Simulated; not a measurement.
# How long does CCSD(T) take for C7H8S?

C7H8S (SMILES C=Cc1ccc(C)s1) has 16 atoms, and is taken here as neutral and with spin multiplicity 1. A run at the CCSD(T)/def2-SVP level (156 basis functions) needed 2.0 min, on 2 threads of an Intel Xeon at 2.5 GHz (Skylake/Cascade Lake). Every run below took under five minutes.

Neighbour distances: C–S 1.75 Å, C–C 1.34 to 1.50 Å, C–H 1.09 to 1.10 Å. Single points, run with an electronic-structure code. Hardware for each run: 2 threads of an Intel Xeon at 2.5 GHz (Skylake/Cascade Lake).

| Method | Basis | Energy (hartree) | Correlation energy (hartree) | Wall time | Notes |
| --- | --- | --- | --- | --- | --- |
| MP2 | def2-TZVPP (371 functions) | −668.64808 | −1.30692 | 60 s | 12 frozen orbitals |
| CCSD(T) | def2-SVP (156 functions) | −668.08247 | −1.17533 | 2.0 min | 12 frozen orbitals |

No cost ratio is given, since the runs differ in settings.

Another geometry was used too. Neighbour distances: C–S 1.73 to 1.74 Å, C–C 1.33 to 1.49 Å, C–H 1.07 to 1.09 Å. Single point, computed with an electronic-structure code. Settings: def2-SVP (156 functions); no search from other starts. r²SCAN-D4 took 6.9 s on 2 threads of an Intel Xeon at 2.5 GHz (Skylake/Cascade Lake). Result: energy −669.21591 hartree, HOMO–LUMO gap 3.48 eV.

The CCSD(T)/def2-SVP run was launched with `dft run input.yaml --threads 2 --pin off --max-ram 5220MiB --events-out events.jsonl --progress --plain --runs-dir runs`.

Times are wall-clock times, each measured once on a host shared with other jobs, which makes it rough. The program was a development build of December 2026, and later builds may differ in speed. Unless noted, its times include a search for a lower state from other starts. Results belong to these settings; their convergence is not shown here.
